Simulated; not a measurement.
# GeClF2 at 2 levels of theory: results, times and hardware

GeClF2 (SMILES [F][Ge]([F])[Cl]) has 4 atoms, and is taken here as neutral and with spin multiplicity 2. A geometry optimisation at the r²SCAN0-D4/def2-SVP level (78 basis functions) needed 1.8 min, on 1 thread of an Intel Xeon at 2.5 GHz (Skylake/Cascade Lake). Every run below took under five minutes.

Neighbour distances at the start: Ge–Cl 2.19 Å, Ge–F 1.76 Å. Geometry optimisations, run with an electronic-structure code. Settings: def2-SVP (78 functions); unrestricted. Each run used 1 thread of an Intel Xeon at 2.5 GHz (Skylake/Cascade Lake).
- PBE-D4: 29 s; energy −2735.71913 hartree, dipole 1.67 D
- r²SCAN0-D4: 1.8 min; energy −2736.23520 hartree, dipole 2.02 D

No cost ratio is given, because of possibly different numbers of steps.

The r²SCAN0-D4 run was launched with `dft run input.yaml --threads 1 --pin off --max-ram 2560MiB --backend cpu --events-out ev --progress --plain --runs-dir out`.

Times are wall-clock times, each measured once on a shared host, where other jobs can slow it. The times of the program are those of a development build of December 2026. Unless noted, its times include a search for a lower state from other starts. The results hold for the settings shown, and need not be converged.
